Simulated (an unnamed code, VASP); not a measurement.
Timings for HfN: PBE, B3LYP and more

The system is a crystal of composition HfN. A relaxation of cell and atoms at the B3LYP level (2 atoms, 5×5×5 k mesh) took 63 s in the unnamed code, on 2 threads of an Arm Neoverse V2.

Starting cell: 2 atoms, space group Fm-3m, edges of 3.190 Å, angles of 60°, 11.48 Å³ per atom. Relaxations of cell and atoms, run with the unnamed code. Settings: no spin polarisation.

Method   Basis        k mesh    Relaxed volume (Å³/atom)  Gap (eV)  Wall time  Hardware                    Notes
BLYP-D4  PAW, 420 eV  10×10×10  11.73                     none      8.5 s      2 threads, Arm Neoverse V1  also fields on a grid
PBE-D4   PAW, 420 eV  10×10×10  11.56                     none      4.2 s      2 threads, Arm Neoverse V1  also fields on a grid
r²SCAN   PAW, 500 eV  10×10×10  11.59                     none      7.3 s      2 threads, Arm Neoverse V1
HF       PAW, 420 eV  5×5×5     12.01                     none      80 s       2 threads, Arm Neoverse V2  also fields on a grid
B3LYP    PAW, 420 eV  5×5×5     11.87                     none      63 s       2 threads, Arm Neoverse V2
HSE06    PAW, 420 eV  5×5×5     11.55                     none      45 s       2 threads, Arm Neoverse V1
PBE0     PAW, 420 eV  5×5×5     11.55                     none      36 s       2 threads, Arm Neoverse V2

No ratio to PBE-D4 is drawn for the higher levels, since the runs differ in hardware or settings.

The starting cell is the same as at the start above. Relaxations of cell and atoms, run with VASP 6.6.1. Settings: plane waves to 600 eV with PAW (Hf_pv, N); no spin polarisation.

Method     k mesh    Relaxed volume (Å³/atom)  Gap (eV)
LDA        10×10×10  11.11                     none
r²SCAN-D4  10×10×10  11.41                     none
HF         5×5×5     11.62                     none
HSE06      5×5×5     11.37                     none

The cell relaxes to 11.41 Å³ per atom with r²SCAN-D4, against 11.11 with LDA.

The B3LYP run was launched with:
    dft run input.yaml --threads 2 --pin off --max-ram 5632MiB --backend cpu --events-out ev --progress --plain --runs-dir out

Each time is the wall time of a single run on a host shared with other jobs, which makes it rough. The times of the unnamed code are those of a development build of December 2026. The 5×5×5 mesh is coarse, and a denser one would cost more. The results hold for the settings shown, and need not be converged.
